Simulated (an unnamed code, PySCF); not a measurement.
# What PBE and CCSD(T) cost for C5H11Cl

C5H11Cl (SMILES CCC(C)(C)Cl) has 17 atoms, and is taken here as neutral and with spin multiplicity 1. A run at the CCSD(T)/cc-pVDZ level (138 basis functions) took 39 s in the unnamed code, on 4 threads of an Intel Xeon at 2.5 GHz (Skylake/Cascade Lake).

Neighbour distances: C–Cl 1.85 Å, C–C 1.52 to 1.53 Å, C–H 1.09 to 1.10 Å. Single points, computed with the unnamed code. Each one ran with 4 threads of an Intel Xeon at 2.5 GHz (Skylake/Cascade Lake).

| Method | Basis | Energy (hartree) | Dipole (D) | Wall time | Notes |
| --- | --- | --- | --- | --- | --- |
| BLYP-D4 | def2-TZVPP | −657.35803 | 2.14 | 15 s | also forces |
| PBE-D4 | def2-TZVPP | −656.99751 | 2.16 | 12 s | also forces |
| r²SCAN-D4 | def2-TZVPP | −657.30616 | 2.29 | 18 s | also forces |
| B3LYP-D4 | def2-TZVPP | −657.50535 | 2.23 | 23 s | also forces |
| PBE0-D4 | def2-TZVPP | −657.07257 | 2.26 | 23 s | also forces |
| ωB97M-V | def2-TZVPP | −657.31856 | 2.22 | 43 s | also forces |
| PBE-QIDH | def2-TZVPP | −656.95564 | – | 29 s |  |
| MP2 | cc-pVTZ (333 functions) | −656.42416 | – | 23 s |  |
| CCSD(T) | cc-pVDZ (138 functions) | −656.25210 | – | 39 s |  |

With matching settings and hardware, r²SCAN-D4/def2-TZVPP took about 1.5 times as long as PBE-D4/def2-TZVPP, and ωB97M-V/def2-TZVPP about 3.7 times. No ratio to PBE-D4/def2-TZVPP is drawn for PBE-QIDH/def2-TZVPP, MP2/cc-pVTZ or CCSD(T)/cc-pVDZ, since the runs differ in settings.

Another geometry was used too. Neighbour distances: C–Cl 1.82 Å, C–C 1.52 to 1.53 Å, C–H 1.09 to 1.10 Å. Single points, run with the unnamed code. Settings: def2-TZVPP. Each run used one NVIDIA H100 GPU and 2 threads of an AMD EPYC 7R13 (Zen 3).

| Method | Energy (hartree) | HOMO–LUMO gap (eV) | Wall time |
| --- | --- | --- | --- |
| revPBE-D4 | −657.35207 | 6.55 | 22 s |
| B97M-V | −657.34855 | 7.32 | 17 s |
| PBE0-D4 | −657.07293 | 9.05 | 15 s |

No ratio to revPBE-D4 is drawn for B97M-V or PBE0-D4, because of a GPU on a shared host. A busy host probably lengthened the runs of revPBE-D4, B97M-V and PBE0-D4.

Another geometry was used too. Neighbour distances: C–Cl 1.83 Å, C–C 1.52 to 1.53 Å, C–H 1.10 to 1.11 Å. NMR calculations, computed with PySCF 2.14.0 (with in-house routines). Settings: pcSseg-1 (164 functions); density fitting.

| Method | Mean C shielding (ppm) | Mean H shielding (ppm) | HOMO–LUMO gap (eV) | Notes |
| --- | --- | --- | --- | --- |
| PBE | 139.7 | 29.76 | 6.48 |  |
| PBE0 | 145.6 | 29.87 | 9.01 | also field gradients |

The CCSD(T)/cc-pVDZ run was launched with `dft run input.yaml --threads 4 --pin off --max-ram 11264MiB --backend cpu --events-out ev --progress --plain --runs-dir out`.

Each time is the wall time of a single run on a host shared with other jobs, which makes it rough. Other jobs may have used the GPU too. The times of the unnamed code are those of a development build of December 2026. Unless noted, its times include a search for a lower state from other starts. The results hold for the settings shown, and need not be converged.
